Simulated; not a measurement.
# What PBE and r²SCAN cost for Cu4Al

The system is a crystal of composition Cu4Al. A relaxation of the atoms at the r²SCAN level (20 atoms, 6×6×6 k mesh) needed 2.2 min, on 4 threads of a virtual AMD Turin (Zen 5).

Starting cell: 20 atoms, space group P2_13, edges of 6.244 Å, angles of 90°, 12.17 Å³ per atom. Relaxations of the atoms, run with an electronic-structure code. Settings: a 6×6×6 k mesh; no spin polarisation.
- PBE (plane waves to 420 eV with PAW; also populations and field gradients): 4.5 min on 1 thread of an Intel Xeon Platinum 8259CL (Cascade Lake); no gap
- PBEsol (plane waves to 420 eV with PAW): 93 s on 4 threads of a virtual AMD Turin (Zen 5); no gap
- r²SCAN (plane waves to 500 eV with PAW): 2.2 min on 4 threads of a virtual AMD Turin (Zen 5); no gap

No ratio to PBE is drawn for r²SCAN, since the runs differ in hardware and settings.

The r²SCAN run was launched with `dft run input.yaml --threads 4 --pin off --max-ram 10240MiB --backend cpu --events-out ev --progress --plain --runs-dir out`.

Each time is the wall time of a single run on a shared host, where other jobs can slow it. The times of the program are those of a development build of December 2026. The results hold for the settings shown, and need not be converged.
